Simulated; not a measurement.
# How long does CCSD(T) take for C3H4F4O?

C3H4F4O (SMILES OC(CF)C(F)(F)F) has 12 atoms, and is taken here as neutral and with spin multiplicity 1. A run at the CCSD(T)/def2-SVP level (132 basis functions) took 37 s, on 4 threads of an Arm Neoverse V2.

Neighbour distances include: C–F 1.33 to 1.38 Å, C–O 1.39 Å, C–C 1.51 to 1.53 Å, O–H 0.96 Å. Single points, computed with an electronic-structure code. Each one ran with 4 threads of an Arm Neoverse V2.

| Method | Basis | Energy (hartree) | Correlation energy (hartree) | HOMO–LUMO gap (eV) | Dipole (D) | Wall time | Notes |
| --- | --- | --- | --- | --- | --- | --- | --- |
| BLYP-D4 | def2-TZVPP (304 functions) | −591.50684 | – | 7.00 | – | 3.4 s |  |
| revPBE-D4 | def2-TZVPP (304 functions) | −591.41294 | – | 7.09 | – | 3.4 s |  |
| B97M-V | def2-TZVPP (304 functions) | −591.41993 | – | 7.90 | – | 16 s |  |
| r²SCAN-D4 | def2-TZVPP (304 functions) | −591.32368 | – | 8.00 | 2.11 | 8.5 s | also forces |
| HSE06-D4 | def2-TZVPP (304 functions) | −590.97275 | – | 9.01 | – | 6.0 s |  |
| PBE0-D4 | def2-TZVPP (304 functions) | −590.99870 | – | 9.80 | – | 5.5 s |  |
| r²SCAN0-D4 | def2-TZVPP (304 functions) | −591.24646 | – | 10.45 | – | 9.0 s |  |
| B2PLYP | def2-TZVPP (304 functions) | −591.22313 | – | – | – | 12 s | 8 frozen orbitals |
| MP2 | def2-TZVPP (304 functions) | −590.53269 | −1.72019 | – | – | 8.0 s | 8 frozen orbitals |
| RPA@PBE | def2-TZVPP (304 functions) | −591.33153 | −2.61724 | – | – | 12 s | 8 frozen orbitals |
| CCSD(T) | def2-SVP (132 functions) | −589.47703 | −1.38838 | – | – | 37 s | 8 frozen orbitals |

At the same numerical settings on the same kind of machine, B2PLYP/def2-TZVPP took about 3.4 times as long as BLYP-D4/def2-TZVPP, MP2/def2-TZVPP about 2.3 times and RPA@PBE/def2-TZVPP about 3.5 times. No ratio to BLYP-D4/def2-TZVPP is drawn for r²SCAN-D4/def2-TZVPP or CCSD(T)/def2-SVP, since the runs differ in settings.

The CCSD(T)/def2-SVP run was launched with `dft run in.yaml --threads 4 --pin off --events-out ev --progress --plain --max-ram 11315MiB`.

Times are wall-clock times, each measured once on a host shared with other jobs, which makes it rough. The program was a development build of December 2026, and later builds may differ in speed. Unless noted, its times include a search for a lower state from other starts. The results hold for the settings shown, and need not be converged.
